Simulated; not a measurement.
# Sn4O4 at 3 levels of theory: results, times and hardware

Sn4O4 has 8 atoms, and is taken here with a charge of −1 and with spin multiplicity 2. A run at the PBE0-D4/def2-SVP level (160 basis functions) needed 19 s, on 4 threads of an Arm Neoverse V1.

Neighbour distances: Sn–Sn 3.30 Å, Sn–O 2.18 Å. Single points, computed with an electronic-structure code. Settings: def2-SVP (160 functions); unrestricted; no search from other starts; core potential. Each run used 4 threads of an Arm Neoverse V1.

| Method | Energy (hartree) | Wall time | Notes |
| --- | --- | --- | --- |
| PBE-D4 | −1157.89193 | 16 s | started from an earlier run |
| PBE0-D4 | −1157.87819 | 19 s |  |
| r²SCANh-D4 | −1158.27950 | 27 s | started from an earlier run |

No ratio to PBE-D4 is drawn for PBE0-D4 or r²SCANh-D4, because of different settings or a start from an earlier run. The highest filled level lies above zero in at least one run, where the extra charge is then held only by the finite basis.

The PBE0-D4 run was launched with `dft run in.yaml --threads 4 --pin off --events-out ev --progress --plain --max-ram 4787MiB`.

Each time is the wall time of a single run on a host shared with other jobs, which makes it rough. The times of the program are those of a development build of December 2026. Results belong to these settings; their convergence is not shown here.
